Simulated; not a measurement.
# CHBClSn: results and run times by method

CHBClSn has 5 atoms, and is taken here with a charge of +1 and with spin multiplicity 1. A run at the r²SCAN-D4/def2-SVP level (77 basis functions) took 2.5 s, on 1 thread of an Arm Neoverse V2.

Neighbour distances include: Sn–Cl 2.79 Å, Sn–C 2.15 Å, C–Cl 2.03 Å, B–Cl 1.88 Å. Single points, run with an electronic-structure code. Hardware for each run: 1 thread of an Arm Neoverse V2.

| Method | Basis | Energy (hartree) | HOMO–LUMO gap (eV) | Wall time | Notes |
| --- | --- | --- | --- | --- | --- |
| r²SCAN-D4 | def2-SVP (77 functions) | −737.51060 | 2.08 | 2.5 s | no search from other starts; core potential |
| HF | STO-3G (47 functions) | −6479.95652 | – | 0.60 s |  |

No ratio is drawn from the two times, since the runs differ in settings.

The r²SCAN-D4/def2-SVP run was launched with `dft run input.yaml --threads 1 --pin off --max-ram 2610MiB --events-out events.jsonl --progress --plain --runs-dir runs`.

Times are wall-clock times, each measured once on a host shared with other jobs, which makes it rough. The times of the program are those of a development build of December 2026. Unless noted, its times include a search for a lower state from other starts. Results belong to these settings; their convergence is not shown here.
